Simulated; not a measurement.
# Hf32NO63 at 2 levels of theory: results, times and hardware

The system is a supercell of composition Hf32NO63. A run at the HSE06 level (96 atoms, 1×1×1 shifted k mesh) finished in 1.7 min, on one NVIDIA GB200 GPU and 8 threads of an Arm Neoverse V2. Every run below took under five minutes.

Cell: 96 atoms, edges of 10.457, 10.035 and 10.083 Å, angles of 90°, 11.02 Å³ per atom. Single point with forces, populations and analysis of states, computed with an electronic-structure code. Settings: plane waves to 420 eV with PAW; a 1×1×1 shifted k mesh; spin-polarised; symmetry off. HSE06 took 1.7 min on one NVIDIA GB200 GPU and 8 threads of an Arm Neoverse V2. Result: gap 2.26 eV, largest force 0.496 eV/Å, net moment 1.00 μB.

Another structure of this composition, at the start: 96 atoms, edges of 10.192, 10.353 and 10.541 Å, angles of 90°, 99.6° and 90°, 11.42 Å³ per atom. Relaxation of the atoms, run with an electronic-structure code. Further output: populations. Settings: plane waves to 420 eV with PAW; a 1×1×1 shifted k mesh; spin-polarised; symmetry off. PBEsol took 9.2 s on one NVIDIA GB200 GPU and 8 threads of an Arm Neoverse V2. Result: gap 0.49 eV, net moment 1.00 μB.

The HSE06 run was launched with `dft run in.yaml --threads 8 --pin off --max-ram 118750MiB --runs-dir r --events-out ev --progress --plain --backend cuda --devices 0, --max-vram 170GiB`.

Times are wall-clock times, each measured once on a host shared with other jobs, which makes it rough. Other jobs may have used the GPU too. The program was a development build of December 2026, and later builds may differ in speed. With spin, its times can include a search for a lower state. Gaps lie between the cell's highest filled and lowest empty level on the k mesh. Results belong to these settings; their convergence is not shown here.
